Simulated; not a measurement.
How long does CCSD(T) take for C6H15ClGeO3?

C6H15ClGeO3 (SMILES CC[O][Ge]([Cl])([O]CC)[O]CC) has 26 atoms, and is taken here as neutral and with spin multiplicity 1. A run at the CCSD(T)/def2-TZVPP level (579 basis functions) needed 78 s, on one NVIDIA H100 GPU and 11 threads of an AMD EPYC 7R13 (Zen 3). Every run below took under five minutes.

Neighbour distances include: Ge–Cl 2.13 Å, Ge–O 1.74 to 1.75 Å, C–O 1.42 to 1.43 Å, C–C 1.51 Å. Single points, computed with an electronic-structure code. Hardware for each run: one NVIDIA H100 GPU and 11 threads of an AMD EPYC 7R13 (Zen 3).

Method      Basis                        Energy (hartree)  Correlation energy (hartree)  HOMO–LUMO gap (eV)  Dipole (D)  Wall time  Notes
LDA         def2-TZVPP (579 functions)   −2992.36334       –                             5.21                –           2.4 s
revPBE-D4   def2-TZVPP (579 functions)   −3000.52013       –                             5.50                –           2.2 s
B97M-V      def2-TZVPP (579 functions)   −3000.29434       –                             6.23                –           2.8 s
r²SCAN-D4   def2-TZVPP (579 functions)   −3000.57150       –                             6.10                1.94        2.6 s      also forces
HSE06-D4    def2-TZVPP (579 functions)   −2999.89884       –                             7.32                –           2.9 s
PBE0-D4     def2-TZVPP (579 functions)   −2999.93186       –                             8.10                –           2.1 s
r²SCANh-D4  def2-TZVPP (579 functions)   −3000.54042       –                             7.08                –           2.3 s
PBE-QIDH    def2-TZVPP (579 functions)   −2999.44968       –                             –                   –           3.4 s      23 frozen orbitals
MP2         def2-QZVPP (1122 functions)  −2998.39127       −2.59351                      –                   –           6.5 s      23 frozen orbitals
RPA@PBE     def2-TZVPP (579 functions)   −2999.09052       −3.51352                      –                   –           3.6 s      23 frozen orbitals
CCSD(T)     def2-TZVPP (579 functions)   −2998.07918       −2.35813                      –                   –           78 s       23 frozen orbitals

No ratio to LDA/def2-TZVPP is drawn for the higher levels, because of different settings or a GPU on a shared host.

The CCSD(T)/def2-TZVPP run was launched with:
    dft run in.yaml --threads 11 --pin off --events-out ev --progress --plain --max-ram 120832MiB --backend cuda --devices 0, --max-vram 75GiB

Times are wall-clock times, each measured once on a shared host, where other jobs can slow it. The times of the program are those of a development build of December 2026. Unless noted, its times include a search for a lower state from other starts. The results hold for the settings shown, and need not be converged.
